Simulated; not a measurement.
The cost of calculations on In7

In7 has 7 atoms, and is taken here with a charge of +1 and with spin multiplicity 1. A run at the MP2/def2-SVP level (182 basis functions) took 4.1 s, on 4 threads of an AMD EPYC 9R45 (Zen 5), building on an earlier run.

Neighbour distances: In–In 2.92 to 3.54 Å. Single points, computed with an electronic-structure code. Settings: no search from other starts; core potential; started from an earlier run. Each run used 4 threads of an AMD EPYC 9R45 (Zen 5).

Method     Basis                      Energy (hartree)  Correlation energy (hartree)  HOMO–LUMO gap (eV)  Wall time  Notes
PBE-D4     def2-TZVP (350 functions)  −1331.02928       –                             0.63                4.0 s      also forces
B97M-V     def2-TZVP (350 functions)  −1330.97112       –                             0.61                13 s
r²SCAN-D4  def2-TZVP (350 functions)  −1331.45871       –                             0.79                6.0 s
PBE0-D4    def2-TZVP (350 functions)  −1330.98125       –                             1.70                11 s
MP2        def2-SVP (182 functions)   −1325.00540       −0.62928                      –                   4.1 s      28 frozen orbitals

No ratio to PBE-D4/def2-TZVP is drawn for the higher levels, since the runs differ in settings.

The MP2/def2-SVP run was launched with:
    dft run in.yaml --threads 4 --pin off --events-out ev --progress --plain --max-ram 4787MiB

Times are wall-clock times, each measured once on a shared host, where other jobs can slow it. The times of the program are those of a development build of December 2026. The results hold for the settings shown, and need not be converged.
